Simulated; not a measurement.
# CH3Cl2FSi: results and run times by method

CH3Cl2FSi (SMILES FC([SiH3])(Cl)Cl) has 8 atoms, and is taken here as neutral and with spin multiplicity 1. A run at the CCSD(T)/def2-TZVPP level (230 basis functions) finished in 97 s, on 4 threads of an Arm Neoverse V1. Every run below took under five minutes.

Neighbour distances: C–Cl 1.78 Å, Si–C 1.92 Å, C–F 1.35 Å, Si–H 1.48 Å. Single points, run with an electronic-structure code. Each one ran with 4 threads of an Arm Neoverse V1.

| Method | Basis | Energy (hartree) | Correlation energy (hartree) | HOMO–LUMO gap (eV) | Dipole (D) | Wall time | Notes |
| --- | --- | --- | --- | --- | --- | --- | --- |
| LDA | def2-TZVPP (230 functions) | −1344.59498 | – | 5.63 | – | 1.1 s |  |
| BLYP-D4 | def2-TZVPP (230 functions) | −1349.70636 | – | 5.72 | – | 1.8 s |  |
| B97M-V | def2-TZVPP (230 functions) | −1349.37281 | – | 6.34 | – | 7.0 s |  |
| r²SCAN-D4 | def2-TZVPP (230 functions) | −1349.57568 | – | 6.22 | 1.63 | 4.4 s | also forces |
| HSE06-D4 | def2-TZVPP (230 functions) | −1349.13524 | – | 7.28 | – | 3.2 s |  |
| LC-ωPBE | def2-TZVPP (230 functions) | −1349.30109 | – | 13.12 | – | 2.3 s |  |
| PBE0-D4 | def2-TZVPP (230 functions) | −1349.16378 | – | 8.07 | – | 2.9 s |  |
| PBE-QIDH | def2-TZVPP (230 functions) | −1348.88594 | – | – | – | 4.9 s | 17 frozen orbitals |
| MP2 | def2-QZVPP (414 functions) | −1348.09842 | −1.00462 | – | – | 15 s | 17 frozen orbitals |
| RPA@PBE | def2-TZVPP (230 functions) | −1348.48929 | −1.50711 | – | – | 3.8 s | 17 frozen orbitals |
| CCSD(T) | def2-TZVPP (230 functions) | −1348.06478 | −1.01151 | – | – | 97 s | 17 frozen orbitals |

With matching settings and hardware, PBE-QIDH/def2-TZVPP took about 4.4 times as long as LDA/def2-TZVPP, RPA@PBE/def2-TZVPP about 3.4 times and CCSD(T)/def2-TZVPP about 88 times. No ratio to LDA/def2-TZVPP is drawn for r²SCAN-D4/def2-TZVPP or MP2/def2-QZVPP, since the runs differ in settings.

The CCSD(T)/def2-TZVPP run was launched with `dft run in.yaml --threads 4 --pin off --events-out ev --progress --plain --max-ram 10444MiB`.

Times are wall-clock times, each measured once on a host shared with other jobs, which makes it rough. The times of the program are those of a development build of December 2026. Unless noted, its times include a search for a lower state from other starts. Results belong to these settings; their convergence is not shown here.
